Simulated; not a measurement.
# Timings for CaSn7O15: PBE, HSE06 and more

The system is a supercell of composition CaSn7O15 with a charge of +1 per cell. A run at the HSE06 level (23 atoms, 1×1×1 shifted k mesh) finished in 43 s, on 8 threads of an Intel Xeon Platinum 8488C (Sapphire Rapids), building on an earlier run. Every run below took under a minute.

Cell: 23 atoms, edges of 6.827, 6.827 and 6.476 Å, angles of 90°, 13.12 Å³ per atom. Single points with forces, computed with an electronic-structure code. Settings: a 1×1×1 shifted k mesh; spin-polarised; total moment held. Each run used 8 threads of an Intel Xeon Platinum 8488C (Sapphire Rapids).

| Method | Basis | Gap (eV) | Largest force (eV/Å) | Net moment (μB) | Wall time | Notes |
| --- | --- | --- | --- | --- | --- | --- |
| PBE | PAW (an earlier set), 550 eV | 0.26 | 0.010 | 1.00 | 4.8 s |  |
| r²SCAN | PAW (an earlier set), 500 eV | 0.30 | 0.359 | 1.00 | 5.8 s |  |
| HSE06 | PAW (an earlier set), 420 eV | 0.99 | 1.028 | 1.00 | 43 s | started from an earlier run; also populations, field gradients and analysis of states |

No ratio to PBE is drawn for r²SCAN or HSE06, since the runs differ in settings. At one k point in this cell, the results of HSE06 may be off.

The HSE06 run was launched with `dft run input.yaml --threads 8 --pin off --max-ram 18841MiB --backend cpu --events-out ev --progress --plain --runs-dir out`.

Each time is the wall time of a single run on a shared host, where other jobs can slow it. The times of the program are those of a development build of December 2026. With spin, its times can include a search for a lower state. Gaps lie between the cell's highest filled and lowest empty level on the k mesh. The 1×1×1 mesh is coarse, and a denser one would cost more. Results belong to these settings; their convergence is not shown here.
